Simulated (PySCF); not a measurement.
# Timings for C2EuN2: BP86 and TPSS

C2EuN2 has 5 atoms, and is taken here with a charge of +1 and with spin multiplicity 1. A run at the TPSS level (89 basis functions) finished in 4.1 s in PySCF, on 2 threads of an Intel Xeon 6975P-C (Granite Rapids), building on an earlier run. Every run below took under ten seconds.

Neighbour distances: Eu–N 2.14 Å, Eu–C 3.33 Å, C–N 1.20 Å. Single points with forces, run with PySCF 2.14.0. Settings: Eu lcecp-1-SVP with ECP52, N def2-SVP, C def2-SVP (89 functions); density fitting; 6 f electrons in the core, outside the multiplicity; started from an earlier run. Each one ran with 2 threads of an Intel Xeon 6975P-C (Granite Rapids).
- BP86: 3.0 s; energy −220.65880 hartree, HOMO–LUMO gap 2.47 eV
- TPSS: 4.1 s; energy −220.64601 hartree, HOMO–LUMO gap 2.63 eV

No ratio is drawn from the two times, because of a start from an earlier run.

The TPSS run was launched with `OMP_NUM_THREADS=2 python run.py`.

Times are wall-clock times, each measured once on a host shared with other jobs, which makes it rough. Results belong to these settings; their convergence is not shown here.
